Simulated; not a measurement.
AlSi2H3Cl2 at 2 levels of theory: results, times and hardware

AlSi2H3Cl2 has 8 atoms, and is taken here as neutral and with spin multiplicity 1. A run at the r²SCAN-D4/def2-SVP level (105 basis functions) needed 2.5 s, on 2 threads of an Intel Xeon Platinum 8259CL (Cascade Lake).

Neighbour distances include: Si–Cl 2.62 Å, Al–Cl 2.04 to 2.16 Å, Si–Si 2.43 Å, Al–Si 2.46 to 2.74 Å. Single points, run with an electronic-structure code. Hardware for each run: 2 threads of an Intel Xeon Platinum 8259CL (Cascade Lake).

Method     Basis                     Energy (hartree)  HOMO–LUMO gap (eV)  Wall time  Notes
r²SCAN-D4  def2-SVP (105 functions)  −1742.98211       1.27                2.5 s      no search from other starts
HF         STO-3G (48 functions)     −1721.19984       –                   0.38 s

No cost ratio is given, since the runs differ in settings.

The r²SCAN-D4/def2-SVP run was launched with:
    dft run input.yaml --threads 2 --pin off --max-ram 4350MiB --events-out events.jsonl --progress --plain --runs-dir runs

Times are wall-clock times, each measured once on a host shared with other jobs, which makes it rough. The times of the program are those of a development build of December 2026. Unless noted, its times include a search for a lower state from other starts. The results hold for the settings shown, and need not be converged.
